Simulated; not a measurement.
# How long does HSE06 take for In27AlP27?

The system is a supercell of composition In27AlP27 with a charge of +1 per cell. A run at the HSE06 level (55 atoms, 1×1×1 shifted k mesh) finished in 25 s, on one NVIDIA H100 GPU and 2 threads of an AMD EPYC 7R13 (Zen 3).

Cell: 55 atoms, edges of 12.533 Å, angles of 60°, 25.31 Å³ per atom. Single points with forces, computed with an electronic-structure code. Settings: no spin polarisation. Hardware for each run: one NVIDIA H100 GPU and 2 threads of an AMD EPYC 7R13 (Zen 3).

| Method | Basis | k mesh | Gap (eV) | Largest force (eV/Å) | Wall time |
| --- | --- | --- | --- | --- | --- |
| PBE | PAW (an earlier set), 420 eV | 2×2×2 shifted | 0.41 | 0.215 | 5.7 s |
| r²SCAN | PAW (an earlier set), 500 eV | 1×1×1 shifted | 0.98 | 0.098 | 4.9 s |
| HSE06 | PAW (an earlier set), 420 eV | 1×1×1 shifted | – | 0.127 | 25 s |

No ratio to PBE is drawn for r²SCAN or HSE06, since the runs differ in settings. At one k point in this cell, the results of HSE06 may be off.

Each time is the wall time of a single run on a shared host, where other jobs can slow it. Other jobs may have used the GPU too. The program was a development build of December 2026, and later builds may differ in speed. Gaps lie between the cell's highest filled and lowest empty level on the k mesh. The results hold for the settings shown, and need not be converged.
